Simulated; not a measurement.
# The cost of calculations on C5H8ClO2

C5H8ClO2 (SMILES ClCC[C+]1OCCO1) has 16 atoms, and is taken here with a charge of +1 and with spin multiplicity 1. A run at the CCSD(T)/def2-SVP level (156 basis functions) finished in 59 s, on 4 threads of an Arm Neoverse V1. Every run below took under a minute.

Neighbour distances: C–Cl 1.78 Å, C–O 1.27 to 1.46 Å, C–C 1.48 to 1.53 Å, C–H 1.10 to 1.11 Å. Single points, run with an electronic-structure code. Each run used 4 threads of an Arm Neoverse V1.

| Method | Basis | Energy (hartree) | Correlation energy (hartree) | Wall time | Notes |
| --- | --- | --- | --- | --- | --- |
| MP2 | def2-TZVPP (371 functions) | −804.58826 | −1.45144 | 17 s | 12 frozen orbitals |
| CCSD(T) | def2-SVP (156 functions) | −803.84096 | −1.26347 | 59 s | 12 frozen orbitals |

No ratio is drawn from the two times, since the runs differ in settings.

Another geometry was used too. Neighbour distances: C–Cl 1.80 Å, C–O 1.27 to 1.44 Å, C–C 1.48 to 1.54 Å, C–H 1.09 Å. Single point, computed with an electronic-structure code. Settings: def2-SVP (156 functions); no search from other starts. r²SCAN-D4 took 2.7 s on 4 threads of an Arm Neoverse V1. Result: energy −805.10674 hartree.

The CCSD(T)/def2-SVP run was launched with `dft run input.yaml --threads 4 --pin off --max-ram 7830MiB --events-out events.jsonl --progress --plain --runs-dir runs`.

Times are wall-clock times, each measured once on a shared host, where other jobs can slow it. The program was a development build of December 2026, and later builds may differ in speed. Unless noted, its times include a search for a lower state from other starts. Results belong to these settings; their convergence is not shown here.
